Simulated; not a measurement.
# How long does r²SCAN take for CH6CuSbSi?

CH6CuSbSi has 10 atoms, and is taken here as neutral and with spin multiplicity 1. A run at the r²SCAN-D4/def2-SVP level (119 basis functions) finished in 4.8 s, on 2 threads of an Intel Xeon at 2.5 GHz (Skylake/Cascade Lake). Every run below took under a minute.

Neighbour distances include: C–Sb 2.06 Å, Si–C 1.79 Å, Sb–H 1.73 Å, Cu–H 1.61 Å. No bond of normal length joins CH4SbSi and CuH2, which come within 2.51 Å. Single points, run with an electronic-structure code. Each run used 2 threads of an Intel Xeon at 2.5 GHz (Skylake/Cascade Lake).

| Method | Basis | Energy (hartree) | Wall time | Notes |
| --- | --- | --- | --- | --- |
| r²SCAN-D4 | def2-SVP (119 functions) | −2211.49862 | 4.8 s | no search from other starts; core potential |
| HF | STO-3G (65 functions) | −8197.96489 | 22 s |  |

No cost ratio is given, since the runs differ in settings.

The r²SCAN-D4/def2-SVP run was launched with `dft run input.yaml --threads 2 --pin off --max-ram 4350MiB --events-out events.jsonl --progress --plain --runs-dir runs`.

Times are wall-clock times, each measured once on a host shared with other jobs, which makes it rough. The times of the program are those of a development build of December 2026. Unless noted, its times include a search for a lower state from other starts. The results hold for the settings shown, and need not be converged.
